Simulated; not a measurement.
# AlH2SeCl3: results and run times by method

AlH2SeCl3 has 7 atoms, and is taken here with a charge of −1 and with spin multiplicity 2. A run at the PBE0/def2-TZVPD level (256 basis functions) took 21 s, on 2 threads of an Arm Neoverse V2. Every run below took under a minute.

Neighbour distances: Al–Se 2.60 Å, Al–Cl 2.11 Å, Se–H 1.47 Å. Single point, run with an electronic-structure code. Settings: def2-TZVPD (256 functions); unrestricted; no search from other starts. PBE0 took 21 s on 2 threads of an Arm Neoverse V2. Result: energy −4025.22192 hartree.

Another geometry was used too. Neighbour distances: Al–Se 2.60 Å, Al–Cl 2.10 Å, Se–H 1.47 Å. Single point, run with an electronic-structure code. Settings: aug-cc-pVDZ (162 functions); unrestricted. wPBEh took 53 s on 4 threads of an Intel Xeon at 2.5 GHz. Result: energy −4025.21442 hartree.

The PBE0/def2-TZVPD run was launched with `dft run input.yaml --threads 2 --pin off --max-ram 5220MiB --events-out events.jsonl --progress --plain --runs-dir runs`.

Times are wall-clock times, each measured once on a host shared with other jobs, which makes it rough. The times of the program are those of a development build of December 2026. Unless noted, its times include a search for a lower state from other starts. The results hold for the settings shown, and need not be converged.
